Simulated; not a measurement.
What PBE and HSE06 cost for Th2Ge3

The system is a crystal of composition Th2Ge3. A run at the HSE06 level (5 atoms, 6×6×2 k mesh) needed 31 s, on 8 threads of an Arm Neoverse V1.

Cell: 5 atoms, space group P-6m2, edges of 4.308, 4.308 and 7.900 Å, angles of 90°, 90° and 120°, 25.40 Å³ per atom. Single points with forces, stress, populations and fields on a grid, computed with an electronic-structure code. Settings: plane waves to 420 eV with PAW; a 6×6×2 k mesh; no spin polarisation. Each run used 8 threads of an Arm Neoverse V1.

Method  Gap (eV)  Pressure (GPa)  Largest force (eV/Å)  Wall time  Notes
PBE     none      0.2             0.011                 1.6 s
HSE06   none      −1.1            0.068                 31 s       also DOS

No ratio is drawn from the two times, since the runs differ in settings.

The HSE06 run was launched with:
    dft run input.yaml --threads 8 --pin off --max-ram 12288MiB --backend cpu --events-out ev --progress --plain --runs-dir out

Times are wall-clock times, each measured once on a host shared with other jobs, which makes it rough. The times of the program are those of a development build of December 2026. Results belong to these settings; their convergence is not shown here.
